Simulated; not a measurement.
# The cost of calculations on C4

C4 has 4 atoms, and is taken here as neutral and with spin multiplicity 3, which need not be its ground state. A run at the CCSD(T)/def2-TZVPP level (124 basis functions) took 8.0 s, on 4 threads of an Arm Neoverse V1, building on an earlier run.

Neighbour distances: C–C 1.44 to 1.58 Å. Single points, computed with an electronic-structure code. Settings: unrestricted; no search from other starts. Hardware for each run: 4 threads of an Arm Neoverse V1.

| Method | Basis | Energy (hartree) | Correlation energy (hartree) | Wall time | Notes |
| --- | --- | --- | --- | --- | --- |
| PBE-D4 | def2-TZVP (124 functions) | −151.91889 | – | 0.85 s | started from an earlier run |
| revPBE-D4 | def2-TZVP (124 functions) | −152.08924 | – | 0.85 s | started from an earlier run |
| r²SCAN-D4 | def2-TZVP (124 functions) | −152.01827 | – | 2.1 s | started from an earlier run |
| HF | 6-31G (36 functions) | −150.99435 | – | 0.30 s |  |
| BHLYP-D4 | def2-TZVP (124 functions) | −151.98784 | – | 4.5 s | started from an earlier run |
| r²SCANh-D4 | def2-TZVP (124 functions) | −152.00476 | – | 2.4 s | started from an earlier run |
| ωB97X-V | def2-TZVP (124 functions) | −152.03302 | – | 11 s | started from an earlier run |
| B2PLYP | def2-TZVP (124 functions) | −151.96114 | – | 3.2 s | 4 frozen orbitals; started from an earlier run |
| MP2 | def2-TZVP (124 functions) | −151.69378 | −0.52886 | 0.95 s | 4 frozen orbitals; started from an earlier run |
| RPA@PBE | def2-TZVP (124 functions) | −152.00650 | −0.90326 | 1.4 s | 4 frozen orbitals; started from an earlier run |
| CCSD(T) | def2-TZVPP (124 functions) | −151.75535 | −0.59042 | 8.0 s | 4 frozen orbitals; started from an earlier run |

No ratio to PBE-D4/def2-TZVP is drawn for the higher levels, because of different settings or a start from an earlier run. The T1 diagnostic reaches 0.071, so coupled cluster is less dependable here than usual.

The CCSD(T)/def2-TZVPP run was launched with `dft run in.yaml --threads 4 --pin off --events-out ev --progress --plain --max-ram 3916MiB`.

Each time is the wall time of a single run on a host shared with other jobs, which makes it rough. The times of the program are those of a development build of December 2026. Results belong to these settings; their convergence is not shown here.
